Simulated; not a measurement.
Timings for Si3H4F: HF and r²SCAN

Si3H4F (SMILES F[SiH2][SiH]=[SiH]) has 8 atoms, and is taken here as neutral and with spin multiplicity 2. A run at the r²SCAN-D4/def2-SVP level (88 basis functions) took 2.9 s, on 2 threads of an Intel Xeon Platinum 8259CL (Cascade Lake). Every run below took under ten seconds.

Neighbour distances: Si–Si 2.23 to 2.31 Å, Si–F 1.63 Å, Si–H 1.47 to 1.51 Å. Single points, run with an electronic-structure code. Settings: unrestricted. Each one ran with 2 threads of an Intel Xeon Platinum 8259CL (Cascade Lake).

Method     Basis                    Energy (hartree)  Wall time  Notes
r²SCAN-D4  def2-SVP (88 functions)  −970.19659        2.9 s      no search from other starts
HF         STO-3G (36 functions)    −957.07707        0.56 s

No ratio is drawn from the two times, since the runs differ in settings. ⟨S²⟩ of the unrestricted determinant reaches 0.91, against 0.75 for a pure spin state.

The r²SCAN-D4/def2-SVP run was launched with:
    dft run input.yaml --threads 2 --pin off --max-ram 4350MiB --events-out events.jsonl --progress --plain --runs-dir runs

Times are wall-clock times, each measured once on a shared host, where other jobs can slow it. The program was a development build of December 2026, and later builds may differ in speed. Unless noted, its times include a search for a lower state from other starts. Results belong to these settings; their convergence is not shown here.
